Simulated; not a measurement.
C3H7BCa: results and run times by method

C3H7BCa has 12 atoms, and is taken here as neutral and with spin multiplicity 1. A run at the r²SCAN-D4/def2-SVP level (115 basis functions) finished in 2.8 s, on 2 threads of an Arm Neoverse V1. Every run below took under ten seconds.

Neighbour distances include: Ca–C 2.38 to 2.91 Å, Ca–B 2.29 Å, C–C 1.32 to 1.47 Å, B–C 1.60 to 1.63 Å. Single points, computed with an electronic-structure code. Each run used 2 threads of an Arm Neoverse V1.

Method     Basis                     Energy (hartree)  Wall time  Notes
r²SCAN-D4  def2-SVP (115 functions)  −820.56933        2.8 s      no search from other starts
HF         STO-3G (40 functions)     −810.44432        0.20 s

No cost ratio is given, since the runs differ in settings.

The r²SCAN-D4/def2-SVP run was launched with:
    dft run input.yaml --threads 2 --pin off --max-ram 4350MiB --events-out events.jsonl --progress --plain --runs-dir runs

Times are wall-clock times, each measured once on a shared host, where other jobs can slow it. The times of the program are those of a development build of December 2026. Unless noted, its times include a search for a lower state from other starts. Results belong to these settings; their convergence is not shown here.
